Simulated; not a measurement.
# How long does CCSD(T) take for CH6BKSi?

CH6BKSi has 10 atoms, and is taken here as neutral and with spin multiplicity 1. A run at the CCSD(T)/def2-SVP level (100 basis functions) finished in 4.5 s, on 2 threads of an Arm Neoverse V2. Every run below took under ten seconds.

Neighbour distances include: K–Si 3.30 Å, K–C 2.93 Å, K–B 2.87 Å, Si–C 1.83 Å. Single points, computed with an electronic-structure code. Each run used 2 threads of an Arm Neoverse V2.
- PBE0 (def2-TZVPD, 207 functions; also forces): 6.3 s; energy −955.62901 hartree, HOMO–LUMO gap 4.09 eV, dipole 8.89 D
- MP2 (def2-TZVPP, 221 functions; 12 frozen orbitals): 3.6 s; energy −954.74899 hartree, correlation energy −0.58919 hartree
- CCSD(T) (def2-SVP, 100 functions; 12 frozen orbitals): 4.5 s; energy −954.37055 hartree, correlation energy −0.46114 hartree

No ratio to PBE0/def2-TZVPD is drawn for MP2/def2-TZVPP or CCSD(T)/def2-SVP, since the runs differ in settings.

The CCSD(T)/def2-SVP run was launched with `dft run input.yaml --threads 2 --pin off --max-ram 4350MiB --events-out events.jsonl --progress --plain --runs-dir runs`.

Each time is the wall time of a single run on a shared host, where other jobs can slow it. The program was a development build of December 2026, and later builds may differ in speed. Unless noted, its times include a search for a lower state from other starts. The results hold for the settings shown, and need not be converged.
